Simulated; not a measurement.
# How long does HSE06 take for MgZn3S4?

The system is a periodic cell of composition MgZn3S4. A run at the HSE06 level (64 atoms, 1×1×1 shifted k mesh) took 34 s, on one NVIDIA H100 GPU and 4 threads of an AMD EPYC 7R13 (Zen 3). Every run below took under a minute.

Cell: 64 atoms, edges of 10.861 Å, angles of 90°, 20.02 Å³ per atom. Single point with forces, populations and analysis of states, computed with an electronic-structure code. Settings: plane waves to 420 eV with PAW; a 1×1×1 shifted k mesh; no spin polarisation; symmetry off. HSE06 took 34 s on one NVIDIA H100 GPU and 4 threads of an AMD EPYC 7R13 (Zen 3). Result: gap 4.53 eV, largest force 0.200 eV/Å.

Starting cell: 64 atoms, space group P1, edges of 10.860 Å, angles of 90°, 20.01 Å³ per atom. Relaxation of the atoms and part of the cell, run with an electronic-structure code. Further output: populations. Settings: plane waves to 420 eV with PAW; a 1×1×1 shifted k mesh; no spin polarisation; symmetry off. PBEsol took 9.4 s on one NVIDIA H100 GPU and 4 threads of an AMD EPYC 7R13 (Zen 3). Result: relaxed volume 20.02 Å³/atom, gap 3.19 eV.

The HSE06 run was launched with `dft run in.yaml --threads 4 --pin off --max-ram 38950MiB --runs-dir r --events-out ev --progress --plain --backend cuda --devices 0, --max-vram 37GiB`.

Each time is the wall time of a single run on a shared host, where other jobs can slow it. Other jobs may have used the GPU too. The times of the program are those of a development build of December 2026. Gaps are read on the k mesh, which can miss the band edges. The results hold for the settings shown, and need not be converged.
